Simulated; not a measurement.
How long does r²SCAN take for BSiNH3F?

BSiNH3F (SMILES [NH2+]=[Si]BF) has 7 atoms, and is taken here with a charge of +1 and with spin multiplicity 2. A run at the r²SCAN-D4/def2-SVP level (75 basis functions) took 2.7 s, on 1 thread of an Intel Xeon 6975P-C (Granite Rapids).

Neighbour distances include: Si–N 1.67 Å, B–Si 1.91 Å, B–F 1.31 Å, N–H 1.02 Å. Single points, computed with an electronic-structure code. Settings: unrestricted. Hardware for each run: 1 thread of an Intel Xeon 6975P-C (Granite Rapids).

Method     Basis                    Energy (hartree)  Wall time  Notes
r²SCAN-D4  def2-SVP (75 functions)  −470.09774        2.7 s      no search from other starts
HF         STO-3G (27 functions)    −463.30561        0.16 s

No cost ratio is given, since the runs differ in settings.

The r²SCAN-D4/def2-SVP run was launched with:
    dft run input.yaml --threads 1 --pin off --max-ram 2610MiB --events-out events.jsonl --progress --plain --runs-dir runs

Times are wall-clock times, each measured once on a shared host, where other jobs can slow it. The times of the program are those of a development build of December 2026. Unless noted, its times include a search for a lower state from other starts. Results belong to these settings; their convergence is not shown here.
